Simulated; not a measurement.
# C2H8N2O: results and run times by method

C2H8N2O (SMILES NCC(N)O) has 13 atoms, and is taken here as neutral and with spin multiplicity 1. A run at the CCSD(T)/def2-TZVPP level (267 basis functions) finished in 61 s, on 4 threads of an AMD EPYC 9R45 (Zen 5). Every run below took under five minutes.

Neighbour distances include: C–O 1.41 Å, C–N 1.44 to 1.45 Å, C–C 1.52 Å, O–H 0.96 Å. Single points, run with an electronic-structure code. Each one ran with 4 threads of an AMD EPYC 9R45 (Zen 5).

| Method | Basis | Energy (hartree) | Correlation energy (hartree) | HOMO–LUMO gap (eV) | Dipole (D) | Wall time | Notes |
| --- | --- | --- | --- | --- | --- | --- | --- |
| LDA | def2-TZVPP (267 functions) | −263.68105 | – | 5.61 | – | 0.60 s |  |
| revPBE-D4 | def2-TZVPP (267 functions) | −265.80764 | – | 5.62 | – | 0.90 s |  |
| B97M-V | def2-TZVPP (267 functions) | −265.82049 | – | 6.27 | – | 3.2 s |  |
| r²SCAN-D4 | def2-TZVPP (267 functions) | −265.71711 | – | 6.66 | 1.53 | 1.9 s | also forces |
| HF | aug-pcseg-2 (414 functions) | −264.24679 | – | – | 1.73 | 1.5 s | density fitting; also forces |
| HSE06-D4 | def2-TZVPP (267 functions) | −265.55404 | – | 7.14 | – | 1.4 s |  |
| PBE0-D4 | def2-TZVPP (267 functions) | −265.56858 | – | 7.92 | – | 1.2 s |  |
| r²SCANh-D4 | def2-TZVPP (267 functions) | −265.70400 | – | 7.45 | – | 1.8 s |  |
| PBE-QIDH | def2-TZVPP (267 functions) | −265.52711 | – | – | – | 2.4 s | 5 frozen orbitals |
| MP2 | def2-QZVPP (525 functions) | −265.36412 | −1.09309 | – | – | 11 s | 5 frozen orbitals |
| RPA@PBE | def2-TZVPP (267 functions) | −265.83110 | −1.62414 | – | – | 2.3 s | 5 frozen orbitals |
| CCSD(T) | def2-TZVPP (267 functions) | −265.35347 | −1.09517 | – | – | 61 s | 5 frozen orbitals |

At the same numerical settings on the same kind of machine, PBE-QIDH/def2-TZVPP took about 0.75 times as long as B97M-V/def2-TZVPP, RPA@PBE/def2-TZVPP about 0.72 times and CCSD(T)/def2-TZVPP about 19 times. A ratio under one can come from fewer iterations or a quieter host. No ratio to B97M-V/def2-TZVPP is drawn for MP2/def2-QZVPP, since the runs differ in settings.

The CCSD(T)/def2-TZVPP run was launched with `dft run in.yaml --threads 4 --pin off --events-out ev --progress --plain --max-ram 10444MiB`.

Times are wall-clock times, each measured once on a host shared with other jobs, which makes it rough. The times of the program are those of a development build of December 2026. Unless noted, its times include a search for a lower state from other starts. Results belong to these settings; their convergence is not shown here.
